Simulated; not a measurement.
# How long does CCSD(T) take for GeHOBr?

GeHOBr (SMILES [O]=[GeH][Br]) has 4 atoms, and is taken here as neutral and with spin multiplicity 1. A run at the CCSD(T)/def2-TZVPP level (141 basis functions) needed 68 s, on 1 thread of an Arm Neoverse V1. Every run below took under five minutes.

Neighbour distances: Ge–Br 2.27 Å, Ge–O 1.58 Å, Ge–H 1.53 Å. Single points, run with an electronic-structure code. Each run used 1 thread of an Arm Neoverse V1.

| Method | Basis | Energy (hartree) | Wall time | Notes |
| --- | --- | --- | --- | --- |
| r²SCAN-D4 | def2-SVP (83 functions) | −4726.30581 | 2.4 s | no search from other starts |
| HF | STO-3G (42 functions) | −4670.82351 | 0.30 s |  |

No cost ratio is given, since the runs differ in settings.

Another geometry was used too. Neighbour distances: Ge–Br 2.29 Å, Ge–O 1.63 Å, Ge–H 1.53 Å. Single point, run with an electronic-structure code. Settings: def2-TZVPP (141 functions). CCSD(T) (19 frozen orbitals) took 68 s on 1 thread of an Arm Neoverse V1. Result: energy −4724.05417 hartree, correlation energy −0.79487 hartree.

The CCSD(T)/def2-TZVPP run was launched with `dft run input.yaml --threads 1 --pin off --max-ram 2610MiB --events-out events.jsonl --progress --plain --runs-dir runs`.

Times are wall-clock times, each measured once on a host shared with other jobs, which makes it rough. The times of the program are those of a development build of December 2026. Unless noted, its times include a search for a lower state from other starts. The results hold for the settings shown, and need not be converged.
